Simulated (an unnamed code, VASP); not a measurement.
Li8Nb7RuO23 at 3 levels of theory: results, times and hardware

The system is a supercell of composition Li8Nb7RuO23 with a charge of −1 per cell. A run at the HSE06 level (39 atoms, 1×1×1 shifted k mesh) needed 46 s in the unnamed code, on 8 threads of an Arm Neoverse V2, building on an earlier run.

Cell: 39 atoms, edges of 5.550, 11.101 and 11.101 Å, angles of 55.7°, 11.18 Å³ per atom. Single points with forces, computed with the unnamed code. Settings: a 1×1×1 shifted k mesh; no spin polarisation.

Method  Basis                         Gap (eV)  Largest force (eV/Å)  Wall time  Hardware                                            Notes
PBE     PAW (an earlier set), 550 eV  0.50      0.035                 3.8 s      8 threads, Arm Neoverse V2
r²SCAN  PAW (an earlier set), 500 eV  0.74      0.458                 5.9 s      8 threads, Arm Neoverse V2
HSE06   PAW (an earlier set), 420 eV  1.84      1.318                 46 s       8 threads, Arm Neoverse V2                          started from an earlier run; also populations and analysis of states
HSE06   PAW (an earlier set), 420 eV  1.84      1.318                 11 s       1 × NVIDIA H100 + 2 threads, AMD EPYC 7R13 (Zen 3)  started from an earlier run; also populations and analysis of states

No ratio to PBE is drawn for r²SCAN, HSE06 (CPU) or HSE06 (GPU), since the runs differ in hardware or settings.

The cell is the same as above. Single points with forces and stress, computed with VASP 6.6.1. Settings: a 1×1×1 shifted k mesh; no spin polarisation; symmetry off. Each run used 1 MPI rank on an Intel Xeon.

Method  Basis                                 Largest force (eV/Å)  Notes
PBE     PAW (Li_sv, Nb_sv, O, Ru_pv), 650 eV  0.061
r²SCAN  PAW (Li_sv, Nb_sv, O, Ru_pv), 720 eV  0.465
HSE06   PAW (Li_sv, Nb_sv, O, Ru_pv), 650 eV  1.357                 PRECFOCK = Fast

The HSE06 (unnamed code, CPU) run was launched with:
    dft run input.yaml --threads 8 --pin off --max-ram 18841MiB --backend cpu --events-out ev --progress --plain --runs-dir out

Times are wall-clock times, each measured once on a shared host, where other jobs can slow it. Other jobs may have used the GPU too. The unnamed code was a development build of December 2026, and later builds may differ in speed. Gaps lie between the cell's highest filled and lowest empty level on the k mesh. The 1×1×1 mesh is coarse, and a denser one would cost more. Results belong to these settings; their convergence is not shown here.
